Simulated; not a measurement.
What PBE and CCSD(T) cost for CH5BOSi

CH5BOSi (SMILES O=CB[SiH3]) has 9 atoms, and is taken here as neutral and with spin multiplicity 3, which need not be its ground state. A run at the CCSD(T)/cc-pVDZ level (85 basis functions) finished in 1.7 min, on 1 thread of an Arm Neoverse V1. Every run below took under five minutes.

Neighbour distances include: B–Si 2.01 Å, C–O 1.22 Å, B–C 1.53 Å, Si–H 1.49 Å. Single points, run with an electronic-structure code. Settings: cc-pVDZ (85 functions); unrestricted. Each one ran with 1 thread of an Arm Neoverse V1.

Method    Energy (hartree)  Correlation energy (hartree)  Wall time  Notes
BLYP      −430.44336        –                             23 s
PBE       −430.17178        –                             23 s
r²SCAN    −430.39495        –                             43 s
HF        −429.11225        –                             7.5 s
B3LYP     −430.52312        –                             25 s
PBE0      −430.20997        –                             28 s
ωB97M-V   −430.40341        –                             4.4 min
B2PLYP    −430.21819        –                             26 s       8 frozen orbitals
MP2       −429.55433        −0.44208                      7.8 s      8 frozen orbitals
RPA@PBE0  −429.81522        −0.74073                      44 s       8 frozen orbitals
CCSD(T)   −429.63476        −0.52251                      1.7 min    8 frozen orbitals

No ratio to PBE is drawn for the higher levels, because of different settings or searches for a lower state. MP2 gives 85 % of the correlation energy of CCSD(T).

The CCSD(T) run was launched with:
    dft run input.yaml --threads 1 --pin off --max-ram 2610MiB --events-out events.jsonl --progress --plain --runs-dir runs

Each time is the wall time of a single run on a host shared with other jobs, which makes it rough. The program was a development build of December 2026, and later builds may differ in speed. Unless noted, its times include a search for a lower state from other starts. Results belong to these settings; their convergence is not shown here.
